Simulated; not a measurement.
# Timings for Mo18CuS36: PBE, HSE06 and more

The system is a supercell of composition Mo18CuS36. A run at the HSE06 level (55 atoms, 1×1×1 shifted k mesh) took 98 s, on one NVIDIA H100 GPU and 2 threads of an AMD EPYC 7R13 (Zen 3), building on an earlier run. Every run below took under five minutes.

Cell: 55 atoms, edges of 9.367, 9.367 and 12.083 Å, angles of 90°, 90° and 120°, 16.69 Å³ per atom. Single points with forces, run with an electronic-structure code. Settings: a 1×1×1 shifted k mesh; spin-polarised; total moment held. Each run used one NVIDIA H100 GPU and 2 threads of an AMD EPYC 7R13 (Zen 3).

| Method | Basis | Gap (eV) | Largest force (eV/Å) | Net moment (μB) | Wall time | Notes |
| --- | --- | --- | --- | --- | --- | --- |
| PBE | PAW (an earlier set), 550 eV | 0.07 | 0.013 | 1.00 | 4.9 s |  |
| r²SCAN | PAW (an earlier set), 500 eV | 0.11 | 0.231 | 1.00 | 21 s |  |
| HSE06 | PAW (an earlier set), 420 eV | – | 0.605 | – | 98 s | started from an earlier run; also populations, field gradients and analysis of states |

No ratio to PBE is drawn for r²SCAN or HSE06, since the runs differ in settings. At one k point in this cell, the results of HSE06 may be off.

Times are wall-clock times, each measured once on a shared host, where other jobs can slow it. Other jobs may have used the GPU too. The times of the program are those of a development build of December 2026. With spin, its times can include a search for a lower state. Gaps lie between the cell's highest filled and lowest empty level on the k mesh. The 1×1×1 mesh is coarse, and a denser one would cost more. Results belong to these settings; their convergence is not shown here.
